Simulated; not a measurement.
# The cost of calculations on Li5H5

Li5H5 has 10 atoms, and is taken here as neutral and with spin multiplicity 1. A run at the CCSD(T)/def2-TZVPP level (165 basis functions) took 11 s, on 4 threads of an Arm Neoverse V2, building on an earlier run.

Neighbour distances: Li–Li 2.41 to 3.02 Å, Li–H 1.69 to 1.99 Å. Single points, run with an electronic-structure code. Settings: no search from other starts; started from an earlier run. Hardware for each run: 4 threads of an Arm Neoverse V2.
- LDA (def2-TZVP, 100 functions): 0.40 s; energy −39.87524 hartree, HOMO–LUMO gap 3.68 eV
- PBE-D4 (def2-TZVP, 100 functions; also forces): 0.65 s; energy −40.50864 hartree, HOMO–LUMO gap 3.85 eV, dipole 0.78 D
- r²SCAN-D4 (def2-TZVP, 100 functions): 1.1 s; energy −40.60931 hartree, HOMO–LUMO gap 4.51 eV
- BHLYP-D4 (def2-TZVP, 100 functions): 0.55 s; energy −40.64703 hartree, HOMO–LUMO gap 7.16 eV
- PBE0-D4 (def2-TZVP, 100 functions): 0.50 s; energy −40.53874 hartree, HOMO–LUMO gap 5.59 eV
- CCSD(T) (def2-TZVPP, 165 functions; no frozen orbitals): 11 s; energy −40.56330 hartree, correlation energy −0.36350 hartree

No ratio to PBE-D4/def2-TZVP is drawn for the higher levels, since the runs differ in settings.

The CCSD(T)/def2-TZVPP run was launched with `dft run in.yaml --threads 4 --pin off --events-out ev --progress --plain --max-ram 3916MiB`.

Each time is the wall time of a single run on a host shared with other jobs, which makes it rough. The times of the program are those of a development build of December 2026. Results belong to these settings; their convergence is not shown here.
